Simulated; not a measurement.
# How long does r²SCAN take for AlSiHO3?

AlSiHO3 (SMILES O=[Si](O)[O][Al]) has 6 atoms, and is taken here as neutral and with spin multiplicity 1. A run at the r²SCAN-D4/def2-SVP level (83 basis functions) took 4.5 s, on 1 thread of an AMD EPYC (Zen 3). Every run below took under ten seconds.

Neighbour distances: Si–O 1.51 to 1.61 Å, Al–O 1.69 Å, O–H 0.95 Å. Single points, run with an electronic-structure code. Each one ran with 1 thread of an AMD EPYC (Zen 3).
- r²SCAN-D4 (def2-SVP, 83 functions; no search from other starts): 4.5 s; energy −757.82729 hartree, HOMO–LUMO gap 4.31 eV
- HF (STO-3G, 34 functions): 0.51 s; energy −746.70552 hartree

No cost ratio is given, since the runs differ in settings.

The r²SCAN-D4/def2-SVP run was launched with `dft run input.yaml --threads 1 --pin off --max-ram 2610MiB --events-out events.jsonl --progress --plain --runs-dir runs`.

Times are wall-clock times, each measured once on a host shared with other jobs, which makes it rough. The program was a development build of December 2026, and later builds may differ in speed. Unless noted, its times include a search for a lower state from other starts. The results hold for the settings shown, and need not be converged.
